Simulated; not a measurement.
# NH2Te at 6 levels of theory: results, times and hardware

NH2Te has 4 atoms, and is taken here with a charge of −1 and with spin multiplicity 1. A run at the CCSD(T)/def2-TZVPPD level (130 basis functions) took 9.5 s, on 2 threads of an Arm Neoverse V1. Every run below took under ten seconds.

Neighbour distances: N–Te 2.14 Å, N–H 1.02 Å. Single points, computed with an electronic-structure code. Settings: def2-TZVPPD (130 functions); core potential. Hardware for each run: 2 threads of an Arm Neoverse V1.
- PBE-D4: 1.1 s; energy −323.97107 hartree
- r²SCAN-D4: 2.6 s; energy −324.11301 hartree
- B3LYP-D4: 1.6 s; energy −324.14049 hartree
- PBE0-D4: 1.4 s; energy −323.98777 hartree, HOMO–LUMO gap 3.06 eV
- ωB97M-V: 6.0 s; energy −323.98926 hartree
- CCSD(T) (5 frozen orbitals): 9.5 s; energy −323.35583 hartree, correlation energy −0.70018 hartree

On like hardware and at like settings, r²SCAN-D4 took about 2.2 times as long as PBE-D4, ωB97M-V about 5.2 times and CCSD(T) about 8.3 times. The highest filled level lies above zero in at least one run, where the extra charge is then held only by the finite basis.

The CCSD(T) run was launched with `dft run in.yaml --threads 2 --pin off --events-out ev --progress --plain --max-ram 4352MiB`.

Times are wall-clock times, each measured once on a host shared with other jobs, which makes it rough. The program was a development build of December 2026, and later builds may differ in speed. Unless noted, its times include a search for a lower state from other starts. The results hold for the settings shown, and need not be converged.
